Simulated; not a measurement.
# The cost of calculations on CH6AlFSSi

CH6AlFSSi has 11 atoms, and is taken here as neutral and with spin multiplicity 1. A run at the CCSD(T)/def2-TZVPP level (272 basis functions) took 96 s, on 4 threads of an Intel Xeon Platinum 8488C (Sapphire Rapids). Every run below took under five minutes.

Neighbour distances include: Si–S 2.22 Å, Al–S 2.56 Å, Al–Si 2.87 Å, Al–F 1.67 Å. Single points, computed with an electronic-structure code. Hardware for each run: 4 threads of an Intel Xeon Platinum 8488C (Sapphire Rapids).

| Method | Basis | Energy (hartree) | Correlation energy (hartree) | HOMO–LUMO gap (eV) | Dipole (D) | Wall time | Notes |
| --- | --- | --- | --- | --- | --- | --- | --- |
| PBE-D4 | def2-TZVPP (272 functions) | −1071.28457 | – | 5.14 | 2.90 | 2.3 s | also forces |
| r²SCAN-D4 | def2-TZVPP (272 functions) | −1071.75099 | – | 5.72 | 2.97 | 3.6 s | also forces |
| B3LYP-D4 | def2-TZVPP (272 functions) | −1071.97442 | – | 6.80 | 3.00 | 4.7 s | also forces |
| PBE0-D4 | def2-TZVPP (272 functions) | −1071.37909 | – | 7.24 | – | 2.9 s |  |
| ωB97X-V | def2-TZVPP (272 functions) | −1071.70350 | – | 11.60 | – | 6.5 s |  |
| B2PLYP | def2-TZVPP (272 functions) | −1071.43503 | – | – | – | 5.0 s | 17 frozen orbitals |
| MP2 | def2-QZVPP (504 functions) | −1070.31647 | −0.88058 | – | – | 20 s | 17 frozen orbitals |
| CCSD(T) | def2-TZVPP (272 functions) | −1070.29926 | −0.89769 | – | – | 96 s | 17 frozen orbitals |

On like hardware and at like settings, r²SCAN-D4/def2-TZVPP took about 1.6 times as long as PBE-D4/def2-TZVPP, and B3LYP-D4/def2-TZVPP about 2.1 times. No ratio to PBE-D4/def2-TZVPP is drawn for the other higher levels, since the runs differ in settings.

The CCSD(T)/def2-TZVPP run was launched with `dft run in.yaml --threads 4 --pin off --events-out ev --progress --plain --max-ram 10444MiB`.

Each time is the wall time of a single run on a shared host, where other jobs can slow it. The times of the program are those of a development build of December 2026. Unless noted, its times include a search for a lower state from other starts. The results hold for the settings shown, and need not be converged.
